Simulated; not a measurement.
# What HF and r²SCAN cost for SnGeSiH4

SnGeSiH4 (SMILES [SiH2][Sn+]=[GeH2]) has 7 atoms, and is taken here with a charge of +1 and with spin multiplicity 2. A run at the r²SCAN-D4/def2-SVP level (96 basis functions) needed 2.0 s, on 2 threads of an Intel Xeon 6975P-C (Granite Rapids). Every run below took under ten seconds.

Neighbour distances: Sn–Ge 2.74 Å, Sn–Si 2.72 Å, Ge–H 1.66 to 1.68 Å, Si–H 1.49 to 1.50 Å. Single points, computed with an electronic-structure code. Settings: unrestricted. Each one ran with 2 threads of an Intel Xeon 6975P-C (Granite Rapids).

| Method | Basis | Energy (hartree) | Wall time | Notes |
| --- | --- | --- | --- | --- |
| r²SCAN-D4 | def2-SVP (96 functions) | −2582.53283 | 2.0 s | no search from other starts; core potential |
| HF | STO-3G (58 functions) | −8302.67111 | 5.7 s |  |

No cost ratio is given, since the runs differ in settings. ⟨S²⟩ of the unrestricted determinant reaches 1.30, against 0.75 for a pure spin state.

The r²SCAN-D4/def2-SVP run was launched with `dft run input.yaml --threads 2 --pin off --max-ram 4350MiB --events-out events.jsonl --progress --plain --runs-dir runs`.

Times are wall-clock times, each measured once on a shared host, where other jobs can slow it. The program was a development build of December 2026, and later builds may differ in speed. Unless noted, its times include a search for a lower state from other starts. The results hold for the settings shown, and need not be converged.
